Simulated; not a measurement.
# How long does PBE0 take for K4O2?

K4O2 has 6 atoms, and is taken here as neutral and with spin multiplicity 3, which need not be its ground state. A run at the PBE0-D4/def2-TZVP level (194 basis functions) took 65 s, on 4 threads of an AMD EPYC 7B13 (Zen 3). Every run below took under five minutes.

Neighbour distances: K–K 3.25 to 4.47 Å, K–O 2.30 to 2.47 Å. Single points, computed with an electronic-structure code. Settings: def2-TZVP (194 functions); unrestricted; no search from other starts. Each one ran with 4 threads of an AMD EPYC 7B13 (Zen 3).
- PBE-D4 (started from an earlier run): 39 s; energy −2549.19711 hartree
- r²SCAN-D4 (started from an earlier run): 72 s; energy −2549.99231 hartree
- PBE0-D4: 65 s; energy −2549.35568 hartree

No ratio to PBE-D4 is drawn for r²SCAN-D4 or PBE0-D4, because of different settings or a start from an earlier run.

The PBE0-D4 run was launched with `dft run in.yaml --threads 4 --pin off --events-out ev --progress --plain --max-ram 3916MiB`.

Each time is the wall time of a single run on a shared host, where other jobs can slow it. The times of the program are those of a development build of December 2026. The results hold for the settings shown, and need not be converged.
